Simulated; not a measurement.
# The cost of calculations on C4H9LiO

C4H9LiO (SMILES [Li][O]CC(C)C) has 15 atoms, and is taken here as neutral and with spin multiplicity 1. A run at the CCSD(T)/def2-SVP level (124 basis functions) took 25 s, on 2 threads of an Intel Xeon at 2.7 GHz. Every run below took under a minute.

Neighbour distances: C–O 1.36 Å, C–C 1.52 to 1.54 Å, Li–O 1.58 Å, C–H 1.10 to 1.12 Å. Single points, run with an electronic-structure code. Each one ran with 2 threads of an Intel Xeon at 2.7 GHz.
- MP2 (def2-TZVPP, 300 functions; 5 frozen orbitals): 11 s; energy −240.12875 hartree, correlation energy −0.99180 hartree
- CCSD(T) (def2-SVP, 124 functions; 5 frozen orbitals): 25 s; energy −239.73322 hartree, correlation energy −0.85971 hartree

No ratio is drawn from the two times, since the runs differ in settings.

Another geometry was used too. Neighbour distances: C–O 1.38 Å, C–C 1.52 to 1.54 Å, Li–O 1.55 Å, C–H 1.09 to 1.10 Å. Single point, run with an electronic-structure code. Settings: def2-SVP (124 functions); no search from other starts. r²SCAN-D4 took 3.3 s on 2 threads of an Intel Xeon at 2.7 GHz. Result: energy −240.29656 hartree.

The CCSD(T)/def2-SVP run was launched with `dft run input.yaml --threads 2 --pin off --max-ram 4350MiB --events-out events.jsonl --progress --plain --runs-dir runs`.

Each time is the wall time of a single run on a shared host, where other jobs can slow it. The times of the program are those of a development build of December 2026. Unless noted, its times include a search for a lower state from other starts. The results hold for the settings shown, and need not be converged.
